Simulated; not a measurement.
# What PBE and CCSDT(Q) cost for AlSiO

AlSiO has 3 atoms, and is taken here as neutral and with spin multiplicity 2. A run at the CCSDT(Q)/cc-pVTZ level (98 basis functions) finished in 49 s, on one NVIDIA H100 GPU and 2 threads of an AMD EPYC 7R13 (Zen 3). Every run below took under a minute.

Neighbour distances: Si–O 1.63 Å, Al–O 1.70 Å. Single points, run with an electronic-structure code. Settings: cc-pVTZ (98 functions); unrestricted.

| Method | Energy (hartree) | Correlation energy (hartree) | Wall time | Hardware | Notes |
| --- | --- | --- | --- | --- | --- |
| PBE | −606.84288 | – | 2.2 s | 1 × NVIDIA H100 + 2 threads, AMD EPYC 7R13 (Zen 3) |  |
| r²SCAN | −607.10945 | – | 6.0 s | 1 × NVIDIA H100 + 2 threads, AMD EPYC 7R13 (Zen 3) |  |
| HF | −605.80083 | – | 5.5 s | 1 thread, AMD EPYC 7R13 (Zen 3) |  |
| B3LYP | −607.24806 | – | 4.7 s | 1 × NVIDIA H100 + 2 threads, AMD EPYC 7R13 (Zen 3) |  |
| PBE0 | −606.88633 | – | 1.3 s | 1 × NVIDIA H100 + 2 threads, AMD EPYC 7R13 (Zen 3) |  |
| ωB97M-V | −607.16336 | – | 6.0 s | 1 × NVIDIA H100 + 2 threads, AMD EPYC 7R13 (Zen 3) |  |
| B2PLYP | −606.93065 | – | 5.5 s | 1 × NVIDIA H100 + 2 threads, AMD EPYC 7R13 (Zen 3) | 11 frozen orbitals |
| RPA@PBE | −606.37849 | −0.61352 | 7.5 s | 1 × NVIDIA H100 + 2 threads, AMD EPYC 7R13 (Zen 3) | 11 frozen orbitals |
| CCSD(T) | −606.19924 | −0.39840 | 10 s | 1 × NVIDIA H100 + 2 threads, AMD EPYC 7R13 (Zen 3) | 11 frozen orbitals |
| CCSDT(Q) | −606.20085 | −0.40001 | 49 s | 1 × NVIDIA H100 + 2 threads, AMD EPYC 7R13 (Zen 3) | 11 frozen orbitals |

No ratio to PBE is drawn for the higher levels, because of searches for a lower state. CCSDT(Q) lies 1.61 millihartree below CCSD(T). A busy host probably lengthened several of these runs.

The CCSDT(Q) run was launched with `dft run in.yaml --threads 2 --pin off --events-out ev --progress --plain --max-ram 16896MiB --backend cuda --devices 0, --max-vram 18GiB`.

Times are wall-clock times, each measured once on a host shared with other jobs, which makes it rough. Other jobs may have used the GPU too. The times of the program are those of a development build of December 2026. Unless noted, its times include a search for a lower state from other starts. The results hold for the settings shown, and need not be converged.
